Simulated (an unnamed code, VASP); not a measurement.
# GaB3Sb4: results and run times by method

The system is a crystal of composition GaB3Sb4. A run at the HSE06 level (8 atoms, 4×4×4 k mesh) needed 3.2 min in the unnamed code, on 4 threads of an Intel Xeon Platinum 8259CL (Cascade Lake).

Cell: 8 atoms, space group I-42m, edges of 6.686 Å, angles of 131.6°, 131.6° and 70.9°, 20.46 Å³ per atom. Single points with forces, stress and bands on a path, computed with the unnamed code. Settings: no spin polarisation. Each one ran with 4 threads of an Intel Xeon Platinum 8259CL (Cascade Lake).

| Method | Basis | k mesh | Gap (eV) | Pressure (GPa) | Largest force (eV/Å) | Wall time | Notes |
| --- | --- | --- | --- | --- | --- | --- | --- |
| PBE | PAW, 420 eV | 6×6×6 | 0.30 | 1.5 | 0.157 | 13 s |  |
| r²SCAN | PAW, 500 eV | 6×6×6 | 0.45 | 0.0 | 0.001 | 14 s |  |
| HSE06 | PAW, 420 eV | 4×4×4 | 0.80 | −0.9 | 0.105 | 3.2 min | also fields on a grid |
| PBE0 | PAW, 420 eV | 4×4×4 | 1.42 | −1.0 | 0.092 | 3.5 min | also fields on a grid |

No ratio to PBE is drawn for r²SCAN, HSE06 or PBE0, since the runs differ in settings.

Starting cell: 8 atoms, space group I-42m, edges of 6.724 Å, angles of 131.6°, 131.6° and 70.9°, 20.82 Å³ per atom. Relaxation of cell and atoms, computed with VASP 6.6.1. Settings: plane waves to 550 eV with PAW (B, Ga_d, Sb); a 6×6×6 k mesh; no spin polarisation. r²SCAN result: relaxed volume 20.53 Å³/atom, gap 0.45 eV.

The HSE06 run was launched with `dft run input.yaml --threads 4 --pin off --max-ram 6451MiB --backend cpu --events-out ev --progress --plain --runs-dir out`.

Times are wall-clock times, each measured once on a shared host, where other jobs can slow it. The unnamed code was a development build of December 2026, and later builds may differ in speed. Gaps are read on the k mesh, which can miss the band edges. The results hold for the settings shown, and need not be converged.
